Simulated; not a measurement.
How long does CCSD(T) take for C3H6B?

C3H6B (SMILES C=C[B]C) has 10 atoms, and is taken here as neutral and with spin multiplicity 2. A run at the CCSD(T)/def2-TZVPP level (208 basis functions) finished in 2.7 min, on 4 threads of an Arm Neoverse V1. Every run below took under five minutes.

Neighbour distances: C–C 1.39 Å, B–C 1.43 to 1.52 Å, C–H 1.08 to 1.10 Å. Single points, computed with an electronic-structure code. Settings: unrestricted. Each run used 4 threads of an Arm Neoverse V1.

Method      Basis                       Energy (hartree)  Correlation energy (hartree)  Dipole (D)  Wall time  Notes
LDA         def2-TZVPP (208 functions)  −141.32419        –                             –           1.6 s
revPBE-D4   def2-TZVPP (208 functions)  −142.71853        –                             –           3.2 s
B97M-V      def2-TZVPP (208 functions)  −142.75758        –                             –           10 s
r²SCAN-D4   def2-TZVPP (208 functions)  −142.65004        –                             1.99        6.5 s      also forces
HSE06-D4    def2-TZVPP (208 functions)  −142.54773        –                             –           3.4 s
PBE0-D4     def2-TZVPP (208 functions)  −142.55735        –                             –           3.1 s
r²SCAN0-D4  def2-TZVPP (208 functions)  −142.63803        –                             –           6.0 s
PBE-QIDH    def2-TZVPP (208 functions)  −142.52232        –                             –           5.5 s      4 frozen orbitals
MP2         def2-QZVPP (408 functions)  −142.36227        −0.60021                      –           25 s       4 frozen orbitals
RPA@PBE     def2-TZVPP (208 functions)  −142.70958        −0.99594                      –           8.0 s      4 frozen orbitals
CCSD(T)     def2-TZVPP (208 functions)  −142.39410        −0.63853                      –           2.7 min    4 frozen orbitals

No ratio to LDA/def2-TZVPP is drawn for the higher levels, because of different settings or searches for a lower state.

The CCSD(T)/def2-TZVPP run was launched with:
    dft run in.yaml --threads 4 --pin off --events-out ev --progress --plain --max-ram 10444MiB

Times are wall-clock times, each measured once on a host shared with other jobs, which makes it rough. The times of the program are those of a development build of December 2026. Unless noted, its times include a search for a lower state from other starts. Results belong to these settings; their convergence is not shown here.
